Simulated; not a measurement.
# Timings for C8H6Si: r²SCAN, CCSD(T) and more

C8H6Si (SMILES C#CC1=CC=C[SiH]1C#C) has 15 atoms, and is taken here as neutral and with spin multiplicity 1. A run at the CCSD(T)/def2-SVP level (160 basis functions) finished in 2.1 min, on 2 threads of an Intel Xeon at 2.5 GHz (Skylake/Cascade Lake).

Neighbour distances: Si–C 1.83 to 1.90 Å, C–C 1.22 to 1.47 Å, Si–H 1.49 Å, C–H 1.07 to 1.10 Å. Single points, computed with an electronic-structure code. Hardware for each run: 2 threads of an Intel Xeon at 2.5 GHz (Skylake/Cascade Lake).
- MP2 (def2-TZVPP, 374 functions; 13 frozen orbitals): 62 s; energy −596.67804 hartree, correlation energy −1.33436 hartree
- CCSD(T) (def2-SVP, 160 functions; 13 frozen orbitals): 2.1 min; energy −596.11178 hartree, correlation energy −1.21199 hartree

No cost ratio is given, since the runs differ in settings.

Another geometry was used too. Neighbour distances: Si–C 1.85 to 1.91 Å, C–C 1.20 to 1.45 Å, Si–H 1.46 Å, C–H 1.05 to 1.08 Å. Single point, run with an electronic-structure code. Settings: def2-SVP (160 functions); no search from other starts. r²SCAN-D4 took 6.3 s on 2 threads of an Intel Xeon at 2.5 GHz (Skylake/Cascade Lake). Result: energy −597.25860 hartree, HOMO–LUMO gap 2.82 eV.

The CCSD(T)/def2-SVP run was launched with `dft run input.yaml --threads 2 --pin off --max-ram 5220MiB --events-out events.jsonl --progress --plain --runs-dir runs`.

Times are wall-clock times, each measured once on a host shared with other jobs, which makes it rough. The times of the program are those of a development build of December 2026. Unless noted, its times include a search for a lower state from other starts. The results hold for the settings shown, and need not be converged.
